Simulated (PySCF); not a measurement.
# Timings for C4H10Cl2Si: PBE0 and B3LYP

C4H10Cl2Si (SMILES CC[Si](Cl)(Cl)CC) has 17 atoms, and is taken here as neutral and with spin multiplicity 1. An NMR calculation at the B3LYP/pcSseg-1 level (190 basis functions) finished in 49 s in PySCF, on 1 thread of an Arm Neoverse N1. Every run below took under five minutes.

Neighbour distances: Si–Cl 2.08 Å, Si–C 1.87 Å, C–C 1.53 Å, C–H 1.10 Å. NMR calculations, computed with PySCF 2.14.0 (with in-house routines). Settings: pcSseg-1 (190 functions); density fitting. Hardware for each run: 1 thread of an Arm Neoverse N1.

| Method | Mean C shielding (ppm) | Mean H shielding (ppm) | HOMO–LUMO gap (eV) | Wall time | Notes |
| --- | --- | --- | --- | --- | --- |
| B3LYP | 167.0 | 30.40 | 8.64 | 49 s |  |
| PBE0 | 173.0 | 30.30 | 9.09 | 67 s | also field gradients and fields on a grid |

No ratio is drawn from the two times, since the runs differ in settings.

Each time is the wall time of a single run on a shared host, where other jobs can slow it. Results belong to these settings; their convergence is not shown here.
